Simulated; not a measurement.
# The cost of calculations on SrIn31O47

The system is a supercell of composition SrIn31O47 with a charge of −1 per cell. A run at the HSE06 level (79 atoms, 1×1×1 k mesh) needed 2.4 min, on 8 threads of an Intel Xeon at 2.7 GHz, building on an earlier run. Every run below took under five minutes.

Cell: 79 atoms, edges of 10.289 Å, angles of 90°, 13.79 Å³ per atom. Single points with forces, run with an electronic-structure code. Settings: no spin polarisation.
- PBE (plane waves to 420 eV with PAW (an earlier set); 2×2×2 shifted mesh; started from an earlier run; also populations and analysis of states): 8.3 s on one NVIDIA H100 GPU and 4 threads of an AMD EPYC 7R13 (Zen 3); gap 1.04 eV, largest force 0.263 eV/Å
- r²SCAN (plane waves to 500 eV with PAW (an earlier set); 1×1×1 mesh): 2.9 s on one NVIDIA H100 GPU and 4 threads of an AMD EPYC 7R13 (Zen 3); gap 2.11 eV, largest force 0.272 eV/Å
- HSE06 (plane waves to 420 eV with PAW (an earlier set); 1×1×1 mesh; started from an earlier run; also populations and analysis of states): 2.4 min on 8 threads of an Intel Xeon at 2.7 GHz; gap 2.27 eV, largest force 0.303 eV/Å
- HSE06 (plane waves to 420 eV with PAW (an earlier set); 1×1×1 mesh; started from an earlier run; also populations and analysis of states): 13 s on one NVIDIA H100 GPU and 4 threads of an AMD EPYC 7R13 (Zen 3); gap 2.27 eV, largest force 0.304 eV/Å

No ratio to PBE is drawn for r²SCAN, HSE06 (CPU) or HSE06 (GPU), since the runs differ in hardware or settings. At one k point in this cell, the results of HSE06 (CPU) and HSE06 (GPU) may be off.

The HSE06 (CPU) run was launched with `dft run input.yaml --threads 8 --pin off --max-ram 19783MiB --backend cpu --events-out ev --progress --plain --runs-dir out`.

Each time is the wall time of a single run on a host shared with other jobs, which makes it rough. Other jobs may have used the GPU too. The times of the program are those of a development build of December 2026. Gaps lie between the cell's highest filled and lowest empty level on the k mesh. Results belong to these settings; their convergence is not shown here.
